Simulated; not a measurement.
# CH30Si21 at 3 levels of theory: results, times and hardware

CH30Si21 has 52 atoms, and is taken here with a charge of +1 and with spin multiplicity 2. A run at the PBE0-D4/def2-SVP level (542 basis functions) needed 16 s, on one NVIDIA H100 GPU and 2 threads of an AMD EPYC 7R13 (Zen 3). Every run below took under a minute.

Neighbour distances: Si–Si 2.34 to 2.36 Å, Si–C 1.91 Å, Si–H 1.51 Å, C–H 1.11 Å. Single points, run with an electronic-structure code. Settings: def2-SVP (542 functions); unrestricted; no search from other starts; density fitting. Each run used one NVIDIA H100 GPU and 2 threads of an AMD EPYC 7R13 (Zen 3).

| Method | Energy (hartree) | Wall time | Notes |
| --- | --- | --- | --- |
| PBE-D4 | −6130.45953 | 9.5 s | started from an earlier run |
| revPBE-D4 | −6132.51508 | 9.0 s | started from an earlier run |
| PBE0-D4 | −6131.07573 | 16 s |  |

No ratio to PBE-D4 is drawn for PBE0-D4, since the runs differ in settings.

The PBE0-D4 run was launched with `dft run in.yaml --threads 2 --pin off --events-out ev --progress --plain --max-ram 32768MiB --backend cuda --devices 0, --max-vram 18GiB`.

Each time is the wall time of a single run on a host shared with other jobs, which makes it rough. Other jobs may have used the GPU too. The times of the program are those of a development build of December 2026. Results belong to these settings; their convergence is not shown here.
